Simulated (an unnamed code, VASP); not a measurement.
# How long does G₀W₀+BSE@PBE take for NaCl?

The system is a crystal of composition NaCl. A run at the G₀W₀+BSE@PBE level (2 atoms, 5×5×5 k mesh) finished in 11 min in VASP, with 1 MPI rank on an AMD EPYC 7R43 (Zen 3).

Cell: 2 atoms, space group Pm-3m, edges of 3.502 Å, angles of 90°, 21.48 Å³ per atom. Single points, computed with VASP 6.6.1. Settings: no spin polarisation.

| Method | Basis | k mesh | Gap (eV) | Lowest direct exciton (eV) | Pressure (GPa) | Wall time | Hardware | Notes |
| --- | --- | --- | --- | --- | --- | --- | --- | --- |
| PBE | PAW (Cl, Na_pv), 520 eV | 6×6×6 | 3.98 | – | 0.1 | 6.1 s | 1 MPI rank, Intel Xeon Platinum 8488C (Sapphire Rapids) |  |
| r²SCAN | PAW (Cl, Na_pv), 520 eV | 6×6×6 | 4.81 | – | −1.2 | 31 s | 1 MPI rank, Intel Xeon Platinum 8488C (Sapphire Rapids) |  |
| HF | PAW (Cl, Na_pv), 520 eV | 4×4×4 | 12.52 | – | 1.5 | 4.9 min | 1 MPI rank, Intel Xeon Platinum 8259CL (Cascade Lake) | also fields on a grid |
| B3LYP | PAW (Cl, Na_pv), 520 eV | 4×4×4 | 5.66 | – | 0.3 | 3.3 min | 1 MPI rank, AMD EPYC 7R13 (Zen 3) |  |
| HSE06 | PAW (Cl, Na_pv), 520 eV | 6×6×6 | 5.29 | – | −0.5 | 9.3 min | 1 MPI rank, Intel Xeon Platinum 8488C (Sapphire Rapids) | also fields on a grid |
| PBE0 | PAW (Cl, Na_pv), 520 eV | 6×6×6 | 6.01 | – | −0.6 | 20 min | 1 MPI rank, AMD EPYC 7R43 (Zen 3) |  |
| G₀W₀@PBE | PAW (Cl_GW, Na_sv_GW), 450 eV | 3×3×3 | 6.70 | – | – | 12 min | 1 MPI rank, Intel Xeon Platinum 8375C (Ice Lake) | 416 bands; screening to 200 eV; low-scaling algorithm; PRECFOCK = Fast |
| G₀W₀@PBEsol | PAW (Cl_GW, Na_sv_GW), 500 eV | 4×4×4 | 6.64 | – | – | 11 min | 1 MPI rank, AMD EPYC 7R43 (Zen 3) | 283 bands; screening to 200 eV; PRECFOCK = Fast |
| QSGW@PBE | PAW (Cl_GW, Na_sv_GW), 450 eV | 4×4×4 | 7.65 | – | – | 18 min | 1 MPI rank, Intel Xeon Platinum 8375C (Ice Lake) | 83 bands; screening to 120 eV; 4 iterations; PRECFOCK = Fast |
| G₀W₀+BSE@PBE | PAW (Cl_GW, Na_sv_GW), 450 eV | 5×5×5 | 6.58 | 6.05 | – | 11 min | 1 MPI rank, AMD EPYC 7R43 (Zen 3) | 112 bands; screening to 150 eV; BSE over 4 filled and 4 empty bands; PRECFOCK = Fast in GW |

No ratio to PBE is drawn for the higher levels, because of different hardware or settings or possibly different loads on the hosts. From PBE to HSE06 the gap goes from 3.98 to 5.29 eV. The 6.70 eV of G₀W₀@PBE is a quasiparticle gap; its starting point has 4.09 eV. The exciton of G₀W₀+BSE@PBE is to be compared with that run's direct quasiparticle gap of 7.08 eV. The times of r²SCAN, HF, B3LYP, HSE06 and PBE0 include a first step with PBE, which took 9.7 s, 6.2 s, 5.6 s, 8.2 s and 15 s. Of the 11 min for G₀W₀+BSE@PBE, the GW step itself took 8.9 min and the BSE step took 84 s.

Another cell: 2 atoms, space group Pm-3m, edges of 3.571 Å, angles of 90°, 22.77 Å³ per atom. Single points, computed with the unnamed code. Settings: no spin polarisation.

| Method | Basis | k mesh | Gap (eV) | Pressure (GPa) | Correlation energy (eV/atom) | Notes |
| --- | --- | --- | --- | --- | --- | --- |
| PBE | all-electron LAPW | 8×8×8 | 3.79 | −1.2 | – | also forces and stress |
| r²SCAN | PAW, 500 eV | 8×8×8 | 4.58 | −2.2 | – | also forces and stress |
| HSE06 | PAW, 420 eV | 4×4×4 | 5.10 | −1.6 | – | also forces and stress |
| RPA@PBE | norm-conserving potentials, 1197 eV | 4×4×4 | – | – | −11.176 | response to 352 eV, extrapolated; also fields on a grid |

No ratio to PBE is drawn for r²SCAN, HSE06 or RPA@PBE, since the runs differ in hardware and settings.

Starting cell: 2 atoms, space group Pm-3m, edges of 3.502 Å, angles of 90°, 21.48 Å³ per atom. Relaxations of cell and atoms, computed with the unnamed code. Settings: plane waves to 420 eV with PAW; no spin polarisation.

| Method | k mesh | Relaxed volume (Å³/atom) | Gap (eV) |
| --- | --- | --- | --- |
| PBE-D3(BJ) | 8×8×8 | 20.25 | 4.18 |
| HSE06 | 4×4×4 | 21.18 | 5.35 |

The cell is the same as at the start just above. Single points, run with the unnamed code. Settings: a 4×4×4 k mesh; no spin polarisation.

| Method | Basis | Gap (eV) | Pressure (GPa) | Notes |
| --- | --- | --- | --- | --- |
| PBE | all-electron LAPW | 3.97 | 0.2 | also forces and stress |
| G₀W₀@PBEsol | PAW, 420 eV | 6.53 | – | 318 empty bands; screening to 220 eV; contour deformation |

The 6.53 eV of G₀W₀@PBEsol is a quasiparticle gap; its starting point has 3.83 eV.

Each step of the G₀W₀+BSE@PBE run was launched with `mpirun -np 1 vasp_std > vasp.out`.

Each time is the wall time of a single run on a shared host, where other jobs can slow it. The unnamed code was a development build of December 2026. Gaps are read on the k mesh, which can miss the band edges. Results belong to these settings; their convergence is not shown here.
